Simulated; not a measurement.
# Timings for NaBH2O: PBE, CCSD(T) and more

NaBH2O has 5 atoms, and is taken here as neutral and with spin multiplicity 1. A run at the CCSD(T)/def2-TZVPP level (122 basis functions) finished in 9.0 s, on 2 threads of an Arm Neoverse V2. Every run below took under ten seconds.

Neighbour distances: Na–B 2.41 Å, B–O 1.21 Å, H–H 0.75 Å. No bond of normal length joins NaBO and H2, which come within 2.48 Å. Single points, computed with an electronic-structure code. Settings: def2-TZVPP (122 functions). Each run used 2 threads of an Arm Neoverse V2.

| Method | Energy (hartree) | Correlation energy (hartree) | HOMO–LUMO gap (eV) | Wall time | Notes |
| --- | --- | --- | --- | --- | --- |
| PBE-D4 | −263.38287 | – | – | 0.80 s |  |
| r²SCAN-D4 | −263.53381 | – | – | 1.8 s |  |
| B3LYP-D4 | −263.64996 | – | – | 1.2 s |  |
| PBE0-D4 | −263.39738 | – | 4.78 | 1.1 s |  |
| ωB97M-V | −263.57079 | – | – | 3.5 s |  |
| CCSD(T) | −263.17680 | −0.56071 | – | 9.0 s | 3 frozen orbitals |

With matching settings and hardware, ωB97M-V took about 2.0 times as long as r²SCAN-D4, and CCSD(T) about 5.1 times.

The CCSD(T) run was launched with `dft run in.yaml --threads 2 --pin off --events-out ev --progress --plain --max-ram 4352MiB`.

Each time is the wall time of a single run on a shared host, where other jobs can slow it. The program was a development build of December 2026, and later builds may differ in speed. Unless noted, its times include a search for a lower state from other starts. Results belong to these settings; their convergence is not shown here.
